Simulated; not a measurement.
# What PBE and r²SCAN cost for CaSn2N2

The system is a periodic cell of composition CaSn2N2. A run at the r²SCAN level (5 atoms, 12×8×8 k mesh) took 1.8 min, on 1 thread of an Intel Xeon at 2.7 GHz.

Starting cell: 5 atoms, space group P-1, edges of 3.330, 5.492 and 6.084 Å, angles of 114.9°, 105.1° and 90.7°, 19.29 Å³ per atom. Relaxation of cell and atoms, computed with an electronic-structure code. Further output: fields on a grid. Settings: plane waves to 420 eV with PAW; a 12×8×8 k mesh; no spin polarisation. PBE took 5.9 min on 1 thread of an Intel Xeon at 2.7 GHz. Result: relaxed volume 19.35 Å³/atom, gap 0.50 eV.

Another cell: 5 atoms, edges of 3.329, 5.497 and 6.120 Å, angles of 115.1°, 105.7° and 90.1°, 19.35 Å³ per atom. Single point with forces and stress, computed with an electronic-structure code. Settings: plane waves to 500 eV with PAW; a 12×8×8 k mesh; no spin polarisation. r²SCAN took 1.8 min on 1 thread of an Intel Xeon at 2.7 GHz. Result: gap 0.63 eV, pressure −2.3 GPa, largest force 0.427 eV/Å.

The r²SCAN run was launched with `dft run input.yaml --threads 1 --pin off --max-ram 2560MiB --backend cpu --events-out ev --progress --plain --runs-dir out`.

Each time is the wall time of a single run on a host shared with other jobs, which makes it rough. The times of the program are those of a development build of December 2026. Gaps are read on the k mesh, which can miss the band edges. Results belong to these settings; their convergence is not shown here.
